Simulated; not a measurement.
# How long does PBE0 take for Ge6?

Ge6 has 6 atoms, and is taken here as neutral and with spin multiplicity 3, which need not be its ground state. A run at the PBE0-D4/def2-SVP level (192 basis functions) took 26 s, on 4 threads of an Arm Neoverse V2.

Neighbour distances: Ge–Ge 2.54 to 2.97 Å. Single points, run with an electronic-structure code. Settings: def2-SVP (192 functions); unrestricted; no search from other starts. Hardware for each run: 4 threads of an Arm Neoverse V2.

| Method | Energy (hartree) | Wall time | Notes |
| --- | --- | --- | --- |
| PBE-D4 | −12458.68533 | 19 s | started from an earlier run |
| r²SCAN-D4 | −12460.49774 | 23 s | started from an earlier run |
| PBE0-D4 | −12458.97036 | 26 s |  |

No ratio to PBE-D4 is drawn for r²SCAN-D4 or PBE0-D4, because of different settings or a start from an earlier run.

The PBE0-D4 run was launched with `dft run in.yaml --threads 4 --pin off --events-out ev --progress --plain --max-ram 4787MiB`.

Each time is the wall time of a single run on a shared host, where other jobs can slow it. The times of the program are those of a development build of December 2026. The results hold for the settings shown, and need not be converged.
